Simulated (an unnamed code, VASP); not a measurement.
# Mg3PbO4: results and run times by method

The system is a crystal of composition Mg3PbO4. A relaxation of cell and atoms at the r²SCAN+rVV10 level (8 atoms, 6×6×6 k mesh) needed 69 s in the unnamed code, on 4 threads of an AMD EPYC (Zen 3).

Starting cell: 8 atoms, space group I-42m, edges of 5.805 Å, angles of 130.3°, 130.3° and 72.9°, 13.90 Å³ per atom. Relaxation of cell and atoms, run with the unnamed code. Settings: plane waves to 500 eV with PAW; a 6×6×6 k mesh; no spin polarisation. r²SCAN+rVV10 took 69 s on 4 threads of an AMD EPYC (Zen 3). Result: relaxed volume 13.75 Å³/atom, gap 2.49 eV.

The cell is the same as at the start above. Single point with forces and stress, computed with VASP 6.6.1. Settings: plane waves to 600 eV with PAW (Mg, O, Pb_d); a 6×6×6 k mesh; no spin polarisation; PBEsol. Result: gap 2.03 eV, pressure −0.3 GPa, largest force 0.018 eV/Å.

The r²SCAN+rVV10 run was launched with `dft run input.yaml --threads 4 --pin off --max-ram 4608MiB --backend cpu --events-out ev --progress --plain --runs-dir out`.

Times are wall-clock times, each measured once on a host shared with other jobs, which makes it rough. The unnamed code was a development build of December 2026, and later builds may differ in speed. Gaps are read on the k mesh, which can miss the band edges. Results belong to these settings; their convergence is not shown here.
